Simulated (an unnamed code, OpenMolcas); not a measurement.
# Timings for Si2H6O: PBE, CCSD(T) and more

Si2H6O has 9 atoms, and is taken here with a charge of −1 and with spin multiplicity 2. A run at the CCSD(T)/def2-SVPD level (119 basis functions) needed 3.5 min in the unnamed code, on 1 thread of an Arm Neoverse V1.

Neighbour distances: Si–Si 2.35 Å, Si–O 1.65 Å, Si–H 1.48 to 1.49 Å, O–H 0.96 Å. Single points, run with the unnamed code. Settings: def2-SVPD (119 functions); unrestricted. Hardware for each run: 1 thread of an Arm Neoverse V1.

| Method | Energy (hartree) | Correlation energy (hartree) | Wall time | Notes |
| --- | --- | --- | --- | --- |
| PBE | −657.18305 | – | 23 s |  |
| SVWN5 | −654.67624 | – | 14 s |  |
| r²SCAN | −657.47991 | – | 55 s |  |
| HF | −655.94852 | – | 17 s |  |
| B3LYP | −657.61984 | – | 48 s |  |
| PBE0 | −657.24239 | – | 43 s |  |
| MP2 | −656.38358 | −0.43506 | 14 s | 11 frozen orbitals |
| CCSD(T) | −656.44791 | −0.49939 | 3.5 min | 11 frozen orbitals |

No ratio to PBE is drawn for the higher levels, because of different settings or searches for a lower state. The highest filled level lies above zero in at least one run, where the extra charge is then held only by the finite basis. MP2 gives 87 % of the correlation energy of CCSD(T).

The geometry is the same as above. Single points, computed with OpenMolcas 26.06. Settings: def2-SVPD (119 functions); unrestricted. Each run used 1 thread of an AMD EPYC 7R43 (Zen 3).

| Method | Energy (hartree) |
| --- | --- |
| PBE | −657.18305 |
| r²SCAN | −657.47993 |
| HF | −655.94852 |
| B3LYP | −657.61984 |

The highest filled level lies above zero in at least one run, where the extra charge is then held only by the finite basis.

The CCSD(T) run was launched with `dft run run.yaml --threads 1 --pin off --max-ram 3480MiB --events-out events.jsonl --progress --plain --runs-dir runs`.

Times are wall-clock times, each measured once on a host shared with other jobs, which makes it rough. The times of the unnamed code are those of a development build of December 2026. Unless noted, its times include a search for a lower state from other starts. The results hold for the settings shown, and need not be converged.
